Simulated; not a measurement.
# How long does RPA@PBE take for C4H9O2?

C4H9O2 has 15 atoms, and is taken here as neutral and with spin multiplicity 2. A run at the RPA@PBE/def2-SVP level (129 basis functions) finished in 4.8 s, on 8 threads of an Intel Xeon Platinum 8259CL (Cascade Lake).

Neighbour distances: C–O 1.36 to 1.40 Å, C–C 1.53 Å, C–H 1.10 to 1.12 Å. Single points, computed with an electronic-structure code. Settings: def2-SVP (129 functions); unrestricted. Hardware for each run: 8 threads of an Intel Xeon Platinum 8259CL (Cascade Lake).

| Method | Energy (hartree) | Correlation energy (hartree) | Wall time | Notes |
| --- | --- | --- | --- | --- |
| BLYP | −307.84371 | – | 2.1 s |  |
| PBE | −307.59066 | – | 2.2 s |  |
| r²SCAN | −307.79389 | – | 5.4 s |  |
| HF | −306.14241 | – | 2.8 s |  |
| B3LYP | −307.97318 | – | 3.6 s |  |
| PBE0-D4 | −307.62898 | – | 4.2 s |  |
| ωB97M-V | −307.82470 | – | 12 s |  |
| B2PLYP | −307.64560 | – | 4.2 s | 6 frozen orbitals |
| MP2 | −307.03260 | −0.89019 | 3.6 s | 6 frozen orbitals |
| RPA@PBE | −307.55570 | −1.47734 | 4.8 s | 6 frozen orbitals |

No ratio to PBE is drawn for the higher levels, because of different settings or searches for a lower state.

The RPA@PBE run was launched with `dft run molecule.yaml --threads 8 --pin off --max-ram 17400MiB --events-out events.jsonl --progress --plain --runs-dir runs`.

Each time is the wall time of a single run on a host shared with other jobs, which makes it rough. The times of the program are those of a development build of December 2026. Unless noted, its times include a search for a lower state from other starts. Results belong to these settings; their convergence is not shown here.
